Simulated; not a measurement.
# What HF and r²SCAN cost for SnSiH4Cl2

SnSiH4Cl2 has 8 atoms, and is taken here as neutral and with spin multiplicity 1. A run at the r²SCAN-D4/def2-SVP level (100 basis functions) finished in 6.9 s, on 1 thread of an AMD EPYC (Zen 3). Every run below took under ten seconds.

Neighbour distances: Sn–Cl 2.38 to 2.78 Å, Si–Cl 2.05 Å, Sn–H 1.92 Å, Si–H 1.45 to 1.46 Å. Single points, computed with an electronic-structure code. Hardware for each run: 1 thread of an AMD EPYC (Zen 3).
- r²SCAN-D4 (def2-SVP, 100 functions; no search from other starts; core potential): 6.9 s; energy −1426.27277 hartree, HOMO–LUMO gap 3.27 eV
- HF (STO-3G, 58 functions): 2.2 s; energy −7160.46260 hartree

No ratio is drawn from the two times, since the runs differ in settings.

The r²SCAN-D4/def2-SVP run was launched with `dft run input.yaml --threads 1 --pin off --max-ram 2610MiB --events-out events.jsonl --progress --plain --runs-dir runs`.

Times are wall-clock times, each measured once on a shared host, where other jobs can slow it. The program was a development build of December 2026, and later builds may differ in speed. Unless noted, its times include a search for a lower state from other starts. The results hold for the settings shown, and need not be converged.
